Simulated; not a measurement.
# C2H7BiO at 9 levels of theory: results, times and hardware

C2H7BiO has 11 atoms, and is taken here as neutral and with spin multiplicity 1. A run at the CCSD(T)/def2-TZVP level (185 basis functions) took 75 s, on 4 threads of an Arm Neoverse V2, building on an earlier run. Every run below took under five minutes.

Neighbour distances include: Bi–O 2.11 Å, C–O 1.40 Å, C–C 1.51 Å, Bi–H 1.80 to 1.81 Å. Single points, run with an electronic-structure code. Settings: def2-TZVP (185 functions); no search from other starts; core potential; started from an earlier run. Each run used 4 threads of an Arm Neoverse V2.

| Method | Energy (hartree) | Correlation energy (hartree) | HOMO–LUMO gap (eV) | Dipole (D) | Wall time | Notes |
| --- | --- | --- | --- | --- | --- | --- |
| BLYP-D4 | −370.24721 | – | 3.53 | – | 1.6 s |  |
| PBE-D4 | −370.15990 | – | 3.53 | 2.04 | 1.9 s | also forces |
| B97M-V | −370.29678 | – | 4.05 | – | 7.5 s |  |
| r²SCAN-D4 | −370.33184 | – | 4.08 | – | 3.4 s |  |
| B3LYP-D4 | −370.41509 | – | 5.27 | – | 2.1 s |  |
| LC-ωPBE | −370.25888 | – | 10.34 | – | 2.0 s |  |
| PBE0-D4 | −370.14271 | – | 5.72 | – | 2.1 s |  |
| RPA@PBE | −369.71669 | −1.52260 | – | – | 4.1 s | 7 frozen orbitals |
| CCSD(T) | −369.31429 | −1.06196 | – | – | 75 s | 7 frozen orbitals |

No ratio to PBE-D4 is drawn for the higher levels, since the runs differ in settings.

The CCSD(T) run was launched with `dft run in.yaml --threads 4 --pin off --events-out ev --progress --plain --max-ram 3916MiB`.

Times are wall-clock times, each measured once on a shared host, where other jobs can slow it. The times of the program are those of a development build of December 2026. Results belong to these settings; their convergence is not shown here.
